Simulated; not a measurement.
# C3HFK: results and run times by method

C3HFK has 6 atoms, and is taken here as neutral and with spin multiplicity 2. A run at the r²SCAN-D4/def2-SVP level (85 basis functions) needed 3.3 s, on 2 threads of an Intel Xeon at 2.7 GHz.

Neighbour distances include: K–F 2.42 Å, K–C 2.50 to 2.81 Å, C–F 1.44 Å, C–C 1.31 to 1.63 Å. Single points, computed with an electronic-structure code. Settings: unrestricted. Hardware for each run: 2 threads of an Intel Xeon at 2.7 GHz.
- r²SCAN-D4 (def2-SVP, 85 functions; no search from other starts): 3.3 s; energy −814.13820 hartree
- HF (STO-3G, 34 functions): 0.32 s; energy −803.71419 hartree

No cost ratio is given, since the runs differ in settings.

The r²SCAN-D4/def2-SVP run was launched with `dft run input.yaml --threads 2 --pin off --max-ram 4350MiB --events-out events.jsonl --progress --plain --runs-dir runs`.

Times are wall-clock times, each measured once on a shared host, where other jobs can slow it. The times of the program are those of a development build of December 2026. Unless noted, its times include a search for a lower state from other starts. The results hold for the settings shown, and need not be converged.
